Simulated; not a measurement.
# How long does PBE0 take for WH7F?

WH7F has 9 atoms, and is taken here as neutral and with spin multiplicity 1. A geometry optimisation at the PBE0/def2-mTZVP level (76 basis functions) took 31 s, on 1 thread of an AMD EPYC 9R45 (Zen 5). Every run below took under five minutes.

Neighbour distances at the start: W–F 1.88 Å, W–H 1.67 to 1.72 Å, H–H 0.71 Å. No bond of normal length joins WH5F and H2, which come within 2.13 Å. Geometry optimisation, run with an electronic-structure code. Settings: def2-mTZVP (76 functions); core potential. PBE0 took 31 s on 1 thread of an AMD EPYC 9R45 (Zen 5). Result: energy −170.98756 hartree, dipole 1.77 D.

Neighbour distances at the start: W–F 1.87 Å, W–H 1.64 to 1.70 Å, H–H 0.72 Å. No bond of normal length joins WH5F and H2, which come within 2.11 Å. Geometry optimisation, computed with an electronic-structure code. Settings: def2-SVP (81 functions); core potential. r²SCAN-D4 took 69 s on 2 threads of an Arm Neoverse V1. Result: energy −170.94287 hartree, dipole 2.85 D.

The PBE0/def2-mTZVP run was launched with `dft run input.yaml --threads 1 --pin off --max-ram 2048MiB --backend cpu --events-out ev --progress --plain --runs-dir out`.

Times are wall-clock times, each measured once on a host shared with other jobs, which makes it rough. The program was a development build of December 2026, and later builds may differ in speed. Unless noted, its times include a search for a lower state from other starts. Results belong to these settings; their convergence is not shown here.
